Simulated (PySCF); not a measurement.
# What TPSS and r²SCAN cost for EuH2OCl3

EuH2OCl3 has 7 atoms, and is taken here with a charge of −1 and with spin multiplicity 1. A run at the r²SCAN level (109 basis functions) took 14 s in PySCF, on 2 threads of an Intel Xeon Platinum 8259CL (Cascade Lake), building on an earlier run. Every run below took under a minute.

Neighbour distances: Eu–Cl 2.71 to 2.78 Å, Eu–O 2.68 Å, O–H 0.97 Å. Single points with forces, run with PySCF 2.14.0. Settings: Eu lcecp-0-SVP with ECP53, Cl def2-SVP, O def2-SVP, H def2-SVP (109 functions); density fitting; 7 f electrons in the core, outside the multiplicity; started from an earlier run. Hardware for each run: 2 threads of an Intel Xeon Platinum 8259CL (Cascade Lake).
- TPSS: 14 s; energy −1486.34196 hartree, HOMO–LUMO gap 4.65 eV
- r²SCAN: 14 s; energy −1486.16361 hartree, HOMO–LUMO gap 5.17 eV

No cost ratio is given, because of a start from an earlier run.

The r²SCAN run was launched with `OMP_NUM_THREADS=2 python run.py`.

Each time is the wall time of a single run on a shared host, where other jobs can slow it. The results hold for the settings shown, and need not be converged.
